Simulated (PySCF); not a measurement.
How long does PBE0 take for C4H11GeSi?

C4H11GeSi (SMILES [CH3][GeH-][CH]1CC[SiH2]1) has 17 atoms, and is taken here with a charge of −1 and with spin multiplicity 1. A run at the PBE0/pcSseg-1 level (188 basis functions) finished in 12 s in PySCF, on 1 thread of an Intel Xeon Platinum 8488C (Sapphire Rapids). Every run below took under a minute.

Neighbour distances include: Ge–C 2.06 to 2.09 Å, Si–C 1.88 to 1.91 Å, C–C 1.54 Å, Ge–H 1.68 Å. Single points, computed with PySCF 2.14.0 (with in-house routines). Settings: pcSseg-1 (188 functions); density fitting; continuum solvent, dimethylsulfoxide. Hardware for each run: 1 thread of an Intel Xeon Platinum 8488C (Sapphire Rapids).

Method   Energy (hartree)  HOMO–LUMO gap (eV)  Wall time
LC-ωPBE  −2524.89762       9.85                16 s
PBE0     −2524.77078       5.24                12 s

Each time is the wall time of a single run on a host shared with other jobs, which makes it rough. Results belong to these settings; their convergence is not shown here.
